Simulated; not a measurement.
# Timings for CH2NSi: PBE, CCSD(T) and more

CH2NSi has 5 atoms, and is taken here as neutral and with spin multiplicity 2. A run at the CCSD(T)/def2-TZVPP level (132 basis functions) took 16 s, on 2 threads of an Arm Neoverse V1. Every run below took under a minute.

Neighbour distances: Si–N 1.61 Å, C–N 1.29 Å, C–H 1.09 Å. Single points, computed with an electronic-structure code. Settings: def2-TZVPP (132 functions); unrestricted. Hardware for each run: 2 threads of an Arm Neoverse V1.
- PBE-D4: 2.0 s; energy −383.28435 hartree
- r²SCAN-D4: 4.6 s; energy −383.46085 hartree
- B3LYP-D4: 2.2 s; energy −383.56991 hartree
- PBE0-D4: 2.4 s; energy −383.30674 hartree
- ωB97M-V: 7.5 s; energy −383.48358 hartree
- CCSD(T) (7 frozen orbitals): 16 s; energy −382.89486 hartree, correlation energy −0.48408 hartree

No ratio to PBE-D4 is drawn for the higher levels, because of different settings or searches for a lower state. ⟨S²⟩ of the unrestricted determinant reaches 0.96, against 0.75 for a pure spin state.

The CCSD(T) run was launched with `dft run in.yaml --threads 2 --pin off --events-out ev --progress --plain --max-ram 4352MiB`.

Each time is the wall time of a single run on a host shared with other jobs, which makes it rough. The times of the program are those of a development build of December 2026. Unless noted, its times include a search for a lower state from other starts. The results hold for the settings shown, and need not be converged.
